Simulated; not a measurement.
# How long does r²SCAN take for Ga64As63O?

The system is a supercell of composition Ga64As63O. A run at the r²SCAN level (128 atoms, 2×2×2 shifted k mesh) needed 1.8 min, on one NVIDIA H100 GPU and 4 threads of an AMD EPYC 7R13 (Zen 3). Every run below took under five minutes.

Cell: 128 atoms, edges of 16.023 Å, angles of 60°, 22.72 Å³ per atom. Single points with forces, computed with an electronic-structure code. Settings: spin-polarised; total moment held. Hardware for each run: one NVIDIA H100 GPU and 4 threads of an AMD EPYC 7R13 (Zen 3).
- PBE (plane waves to 420 eV with PAW (an earlier set); 1×1×1 mesh; started from an earlier run): 11 s; no gap, largest force 0.246 eV/Å, net moment 1.00 μB
- r²SCAN (plane waves to 500 eV with PAW (an earlier set); 2×2×2 shifted mesh): 1.8 min; no gap, largest force 0.058 eV/Å, net moment 1.00 μB

No cost ratio is given, since the runs differ in settings.

Each time is the wall time of a single run on a shared host, where other jobs can slow it. Other jobs may have used the GPU too. The program was a development build of December 2026, and later builds may differ in speed. With spin, its times can include a search for a lower state. The 1×1×1 mesh is coarse, and a denser one would cost more. The results hold for the settings shown, and need not be converged.
